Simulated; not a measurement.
# Timings for CH5AlBeO2: r²SCAN, CCSD(T) and more

CH5AlBeO2 (SMILES [BeH][O][Al]([CH3])[OH]) has 10 atoms, and is taken here as neutral and with spin multiplicity 1. A run at the CCSD(T)/def2-SVP level (94 basis functions) finished in 5.4 s, on 2 threads of an Arm Neoverse V2. Every run below took under ten seconds.

Neighbour distances include: Al–O 1.70 to 1.71 Å, Al–C 1.94 Å, Be–O 1.42 Å, O–H 0.96 Å. Single points, run with an electronic-structure code. Each one ran with 2 threads of an Arm Neoverse V2.
- PBE0 (def2-TZVPD, 227 functions; also forces): 7.5 s; energy −448.66011 hartree, HOMO–LUMO gap 7.90 eV, dipole 0.09 D
- MP2 (def2-TZVPP, 224 functions; 8 frozen orbitals): 3.9 s; energy −448.15665 hartree, correlation energy −0.80641 hartree
- CCSD(T) (def2-SVP, 94 functions; 8 frozen orbitals): 5.4 s; energy −447.66492 hartree, correlation energy −0.65867 hartree

No ratio to PBE0/def2-TZVPD is drawn for MP2/def2-TZVPP or CCSD(T)/def2-SVP, since the runs differ in settings.

Another geometry was used too. Neighbour distances include: Al–O 1.65 to 1.67 Å, Al–C 2.00 Å, Be–O 1.41 Å, O–H 0.95 Å. Single point, run with an electronic-structure code. Settings: def2-SVP (94 functions); no search from other starts. r²SCAN-D4 took 1.6 s on 2 threads of an Arm Neoverse V2. Result: energy −448.53197 hartree.

The CCSD(T)/def2-SVP run was launched with `dft run input.yaml --threads 2 --pin off --max-ram 4350MiB --events-out events.jsonl --progress --plain --runs-dir runs`.

Each time is the wall time of a single run on a host shared with other jobs, which makes it rough. The program was a development build of December 2026, and later builds may differ in speed. Unless noted, its times include a search for a lower state from other starts. The results hold for the settings shown, and need not be converged.
